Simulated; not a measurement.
Timings for Mo31SiS63: r²SCAN and HSE06

The system is a supercell of composition Mo31SiS63. A run at the HSE06 level (95 atoms, 1×1×1 shifted k mesh) needed 43 s, on one NVIDIA H100 GPU and 4 threads of an AMD EPYC 7R13 (Zen 3).

Cell: 95 atoms, edges of 12.489, 12.489 and 12.083 Å, angles of 90°, 90° and 120°, 17.18 Å³ per atom. Single points with forces, run with an electronic-structure code. Settings: a 1×1×1 shifted k mesh; no spin polarisation. Each run used one NVIDIA H100 GPU and 4 threads of an AMD EPYC 7R13 (Zen 3).

Method  Basis                         Gap (eV)  Largest force (eV/Å)  Wall time
r²SCAN  PAW (an earlier set), 500 eV  0.46      0.224                 5.8 s
HSE06   PAW (an earlier set), 420 eV  1.05      0.581                 43 s

No ratio is drawn from the two times, since the runs differ in settings.

Times are wall-clock times, each measured once on a shared host, where other jobs can slow it. Other jobs may have used the GPU too. The times of the program are those of a development build of December 2026. Gaps lie between the cell's highest filled and lowest empty level on the k mesh. Results belong to these settings; their convergence is not shown here.
